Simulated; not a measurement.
# How long does PBE0 take for B6N?

B6N has 7 atoms, and is taken here as neutral and with spin multiplicity 2. A run at the PBE0-D4/def2-TZVP level (217 basis functions) finished in 5.5 s, on 4 threads of an Arm Neoverse V1, building on an earlier run.

Neighbour distances: B–N 1.59 to 1.83 Å, B–B 1.57 to 2.08 Å. Single points, computed with an electronic-structure code. Settings: def2-TZVP (217 functions); unrestricted; no search from other starts; started from an earlier run. Each one ran with 4 threads of an Arm Neoverse V1.

| Method | Energy (hartree) | Dipole (D) | Wall time | Notes |
| --- | --- | --- | --- | --- |
| PBE-D4 | −203.31020 | 0.54 | 4.3 s | also forces |
| r²SCAN-D4 | −203.46994 | – | 7.5 s |  |
| PBE0-D4 | −203.31968 | – | 5.5 s |  |
| ωB97M-V | −203.50617 | – | 37 s |  |
| ωB97X-V | −203.51308 | – | 28 s |  |

No ratio to PBE-D4 is drawn for the higher levels, since the runs differ in settings. ⟨S²⟩ of the unrestricted determinant reaches 1.00, against 0.75 for a pure spin state.

The PBE0-D4 run was launched with `dft run in.yaml --threads 4 --pin off --events-out ev --progress --plain --max-ram 4787MiB`.

Each time is the wall time of a single run on a shared host, where other jobs can slow it. The program was a development build of December 2026, and later builds may differ in speed. Results belong to these settings; their convergence is not shown here.
